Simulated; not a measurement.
# CF3Si at 6 levels of theory: results, times and hardware

CF3Si has 5 atoms, and is taken here with a charge of +1 and with spin multiplicity 1. A run at the CCSD(T)/def2-TZVPP level (166 basis functions) took 35 s, on 2 threads of an Intel Xeon Platinum 8259CL (Cascade Lake). Every run below took under a minute.

Neighbour distances: Si–F 1.54 Å, Si–C 2.04 Å, C–F 1.22 Å. Single points, computed with an electronic-structure code. Settings: def2-TZVPP (166 functions). Each run used 2 threads of an Intel Xeon Platinum 8259CL (Cascade Lake).

| Method | Energy (hartree) | Correlation energy (hartree) | HOMO–LUMO gap (eV) | Wall time | Notes |
| --- | --- | --- | --- | --- | --- |
| PBE-D4 | −626.46576 | – | – | 1.9 s |  |
| r²SCAN-D4 | −626.76286 | – | – | 2.7 s |  |
| B3LYP-D4 | −626.95262 | – | – | 2.2 s |  |
| PBE0-D4 | −626.47557 | – | 3.92 | 2.0 s |  |
| ωB97M-V | −626.83776 | – | – | 6.0 s |  |
| CCSD(T) | −625.96132 | −1.01914 | – | 35 s | 9 frozen orbitals |

At the same numerical settings on the same kind of machine, r²SCAN-D4 took about 1.4 times as long as PBE-D4, ωB97M-V about 3.1 times and CCSD(T) about 18 times.

The CCSD(T) run was launched with `dft run in.yaml --threads 2 --pin off --events-out ev --progress --plain --max-ram 4352MiB`.

Times are wall-clock times, each measured once on a host shared with other jobs, which makes it rough. The program was a development build of December 2026, and later builds may differ in speed. Unless noted, its times include a search for a lower state from other starts. The results hold for the settings shown, and need not be converged.
